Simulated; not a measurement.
# How long does r²SCAN take for C4H7F3S?

C4H7F3S (SMILES CC(F)(F)CSCF) has 15 atoms, and is taken here as neutral and with spin multiplicity 1. A run at the r²SCAN-D4/def2-SVP level (151 basis functions) finished in 2.1 s, on 4 threads of an Arm Neoverse V1. Every run below took under ten seconds.

Neighbour distances: C–S 1.82 Å, C–F 1.36 to 1.37 Å, C–C 1.51 to 1.53 Å, C–H 1.09 Å. Single points, computed with an electronic-structure code. Hardware for each run: 4 threads of an Arm Neoverse V1.

| Method | Basis | Energy (hartree) | Wall time | Notes |
| --- | --- | --- | --- | --- |
| r²SCAN-D4 | def2-SVP (151 functions) | −853.64381 | 2.1 s | no search from other starts |
| HF | STO-3G (51 functions) | −841.00179 | 0.22 s |  |

No ratio is drawn from the two times, since the runs differ in settings.

The r²SCAN-D4/def2-SVP run was launched with `dft run input.yaml --threads 4 --pin off --max-ram 7830MiB --events-out events.jsonl --progress --plain --runs-dir runs`.

Times are wall-clock times, each measured once on a shared host, where other jobs can slow it. The times of the program are those of a development build of December 2026. Unless noted, its times include a search for a lower state from other starts. Results belong to these settings; their convergence is not shown here.
